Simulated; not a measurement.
# Cd32Te33: results and run times by method

The system is a supercell of composition Cd32Te33 with a charge of −2 per cell. A run at the HSE06 level (65 atoms, 1×1×1 shifted k mesh) took 81 s, on one NVIDIA GB200 GPU and 8 threads of an Arm Neoverse V2.

Cell: 65 atoms, edges of 12.979 Å, angles of 90°, 33.63 Å³ per atom. Single point with forces, populations and analysis of states, computed with an electronic-structure code. Settings: plane waves to 420 eV with PAW; a 1×1×1 shifted k mesh; no spin polarisation; symmetry off. HSE06 took 81 s on one NVIDIA GB200 GPU and 8 threads of an Arm Neoverse V2. Result: gap 1.48 eV, largest force 0.118 eV/Å.

Starting cell: 65 atoms, edges of 12.979 Å, angles of 90°, 33.63 Å³ per atom. Its atoms' positions may differ from those above. Relaxation of the atoms, run with an electronic-structure code. Further output: populations. Settings: plane waves to 420 eV with PAW; a 1×1×1 shifted k mesh; no spin polarisation; symmetry off. PBEsol took 17 s on one NVIDIA GB200 GPU and 8 threads of an Arm Neoverse V2. Result: gap 0.31 eV.

The HSE06 run was launched with `dft run in.yaml --threads 8 --pin off --max-ram 118750MiB --runs-dir r --events-out ev --progress --plain --backend cuda --devices 0, --max-vram 170GiB`.

Each time is the wall time of a single run on a shared host, where other jobs can slow it. Other jobs may have used the GPU too. The times of the program are those of a development build of December 2026. Gaps lie between the cell's highest filled and lowest empty level on the k mesh. The results hold for the settings shown, and need not be converged.
